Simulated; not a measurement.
# What PBEsol and HSE06 cost for Ga5Al3Sb8

The system is a crystal of composition Ga5Al3Sb8. A run at the HSE06 level (16 atoms, 3×3×3 k mesh) finished in 11 min, on 4 threads of an Intel Xeon at 2.5 GHz (Skylake/Cascade Lake).

Cell: 16 atoms, space group R3m, edges of 8.669 Å, angles of 60°, 28.79 Å³ per atom. Single points with bands on a path, computed with an electronic-structure code. Settings: no spin polarisation. Each run used 4 threads of an Intel Xeon at 2.5 GHz (Skylake/Cascade Lake).
- PBEsol (plane waves to 420 eV with PAW; 3×3×3 mesh; also forces and stress): 21 s; gap 0.23 eV, pressure 0.0 GPa, largest force 0.007 eV/Å
- r²SCAN (plane waves to 500 eV with PAW; 6×6×6 mesh; also forces and stress): 2.5 min; gap 0.66 eV, pressure 0.6 GPa, largest force 0.019 eV/Å
- HSE06 (plane waves to 420 eV with PAW; 3×3×3 mesh): 11 min; gap 1.00 eV

No ratio to PBEsol is drawn for r²SCAN or HSE06, since the runs differ in settings. From PBEsol to HSE06 the gap goes from 0.23 to 1.00 eV.

The HSE06 run was launched with `dft run input.yaml --threads 4 --pin off --max-ram 10240MiB --backend cpu --events-out ev --progress --plain --runs-dir out`.

Times are wall-clock times, each measured once on a host shared with other jobs, which makes it rough. The times of the program are those of a development build of December 2026. Gaps are read on the k mesh, which can miss the band edges. The results hold for the settings shown, and need not be converged.
